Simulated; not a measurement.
# What PBE and MP2 cost for C48H46

C48H46 has 94 atoms, and is taken here as neutral and with spin multiplicity 1. A run at the MP2/def2-SVP level (902 basis functions) needed 18 s, on one NVIDIA H100 GPU and 11 threads of an AMD EPYC 7R13 (Zen 3), building on an earlier run.

Neighbour distances: C–C 1.53 to 1.59 Å, C–H 1.11 to 1.12 Å. Single points, computed with an electronic-structure code. Hardware for each run: one NVIDIA H100 GPU and 11 threads of an AMD EPYC 7R13 (Zen 3).

| Method | Basis | Energy (hartree) | Correlation energy (hartree) | HOMO–LUMO gap (eV) | Wall time | Notes |
| --- | --- | --- | --- | --- | --- | --- |
| LDA | def2-TZVP (1764 functions) | −1840.72411 | – | 4.52 | 15 s | no search from other starts; density fitting; started from an earlier run |
| PBE-D4 | def2-TZVP (1764 functions) | −1855.34761 | – | 4.62 | 21 s | no search from other starts; density fitting; started from an earlier run; also forces |
| r²SCAN-D4 | def2-TZVP (1764 functions) | −1856.61562 | – | 5.25 | 27 s | no search from other starts; density fitting; started from an earlier run; also forces |
| B3LYP-D3(BJ) | 6-31G (524 functions) | −1856.75935 | – | – | 18 s | density fitting |
| PBE0-D4 | def2-TZVP (1764 functions) | −1855.63320 | – | 6.51 | 18 s | no search from other starts; density fitting; started from an earlier run |
| MP2 | def2-SVP (902 functions) | −1849.88743 | −6.63664 | – | 18 s | 48 frozen orbitals; no search from other starts; started from an earlier run |

No ratio to PBE-D4/def2-TZVP is drawn for the higher levels, because of different settings or a start from an earlier run.

The MP2/def2-SVP run was launched with `dft run in.yaml --threads 11 --pin off --events-out ev --progress --plain --max-ram 174080MiB --backend cuda --devices 0, --max-vram 75GiB`.

Times are wall-clock times, each measured once on a shared host, where other jobs can slow it. The times of the program are those of a development build of December 2026. Unless noted, its times include a search for a lower state from other starts. Results belong to these settings; their convergence is not shown here.
